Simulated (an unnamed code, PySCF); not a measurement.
# How long does CCSD(T) take for C2H10OSi4?

C2H10OSi4 (SMILES C=C[SiH]1O[SiH2][SiH2][SiH2]1) has 17 atoms, and is taken here as neutral and with spin multiplicity 1. A run at the CCSD(T)/def2-SVP level (164 basis functions) took 54 s in the unnamed code, on 2 threads of an Intel Xeon at 2.7 GHz.

Neighbour distances include: Si–Si 2.37 to 2.39 Å, Si–O 1.68 Å, Si–C 1.87 Å, C–C 1.34 Å. Single points, run with the unnamed code. Each run used 2 threads of an Intel Xeon at 2.7 GHz.
- MP2 (def2-TZVPP, 401 functions; 23 frozen orbitals): 32 s; energy −1313.36650 hartree, correlation energy −1.03546 hartree
- CCSD(T) (def2-SVP, 164 functions; 23 frozen orbitals): 54 s; energy −1312.68362 hartree, correlation energy −0.95080 hartree

No cost ratio is given, since the runs differ in settings.

Another geometry was used too. Neighbour distances include: Si–Si 2.32 to 2.35 Å, Si–O 1.64 Å, Si–C 1.88 Å, C–C 1.32 Å. NMR calculation with field gradients, run with PySCF 2.14.0 (with in-house routines). Settings: pcSseg-1 (197 functions); density fitting; PBE0. Result: mean C shielding 44.3 ppm, mean H shielding 26.76 ppm, HOMO–LUMO gap 6.56 eV.

Neighbour distances include: Si–Si 2.32 to 2.35 Å, Si–O 1.64 Å, Si–C 1.88 Å, C–C 1.32 Å. Single point, computed with the unnamed code. Settings: def2-SVP (164 functions); no search from other starts. r²SCAN-D4 took 4.8 s on 2 threads of an Intel Xeon at 2.7 GHz. Result: energy −1314.80072 hartree, HOMO–LUMO gap 5.08 eV.

The CCSD(T)/def2-SVP run was launched with `dft run input.yaml --threads 2 --pin off --max-ram 5220MiB --events-out events.jsonl --progress --plain --runs-dir runs`.

Each time is the wall time of a single run on a shared host, where other jobs can slow it. The unnamed code was a development build of December 2026, and later builds may differ in speed. Unless noted, its times include a search for a lower state from other starts. The results hold for the settings shown, and need not be converged.
